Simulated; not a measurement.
# C6H6BN: results and run times by method

C6H6BN (SMILES C#CC1=CBC(N)=C1) has 14 atoms, and is taken here as neutral and with spin multiplicity 1. A run at the r²SCAN-D4/def2-SVP level (142 basis functions) finished in 2.9 s, on 2 threads of an Intel Xeon Platinum 8259CL (Cascade Lake).

Neighbour distances include: C–N 1.36 Å, C–C 1.20 to 1.47 Å, B–C 1.52 to 1.62 Å, N–H 1.00 to 1.01 Å. Single points, run with an electronic-structure code. Each one ran with 2 threads of an Intel Xeon Platinum 8259CL (Cascade Lake).
- r²SCAN-D4 (def2-SVP, 142 functions; no search from other starts): 2.9 s; energy −311.31288 hartree, HOMO–LUMO gap 1.05 eV
- HF (STO-3G, 46 functions): 0.46 s; energy −305.86297 hartree

No ratio is drawn from the two times, since the runs differ in settings.

The r²SCAN-D4/def2-SVP run was launched with `dft run input.yaml --threads 2 --pin off --max-ram 5220MiB --events-out events.jsonl --progress --plain --runs-dir runs`.

Each time is the wall time of a single run on a host shared with other jobs, which makes it rough. The times of the program are those of a development build of December 2026. Unless noted, its times include a search for a lower state from other starts. The results hold for the settings shown, and need not be converged.
